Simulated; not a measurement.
# Timings for GaSiNH2ClF: HF and r²SCAN

GaSiNH2ClF has 7 atoms, and is taken here as neutral and with spin multiplicity 1. A run at the r²SCAN-D4/def2-SVP level (106 basis functions) finished in 1.1 s, on 2 threads of an Intel Xeon 6975P-C (Granite Rapids). Every run below took under ten seconds.

Neighbour distances include: Ga–Cl 2.08 Å, Ga–Si 2.89 Å, Ga–F 1.81 Å, Ga–N 2.10 Å. Single points, run with an electronic-structure code. Hardware for each run: 2 threads of an Intel Xeon 6975P-C (Granite Rapids).

| Method | Basis | Energy (hartree) | HOMO–LUMO gap (eV) | Wall time | Notes |
| --- | --- | --- | --- | --- | --- |
| r²SCAN-D4 | def2-SVP (106 functions) | −2829.70313 | 3.65 | 1.1 s | no search from other starts |
| HF | STO-3G (48 functions) | −2794.07510 | – | 0.20 s |  |

No ratio is drawn from the two times, since the runs differ in settings.

The r²SCAN-D4/def2-SVP run was launched with `dft run input.yaml --threads 2 --pin off --max-ram 4350MiB --events-out events.jsonl --progress --plain --runs-dir runs`.

Times are wall-clock times, each measured once on a shared host, where other jobs can slow it. The program was a development build of December 2026, and later builds may differ in speed. Unless noted, its times include a search for a lower state from other starts. The results hold for the settings shown, and need not be converged.
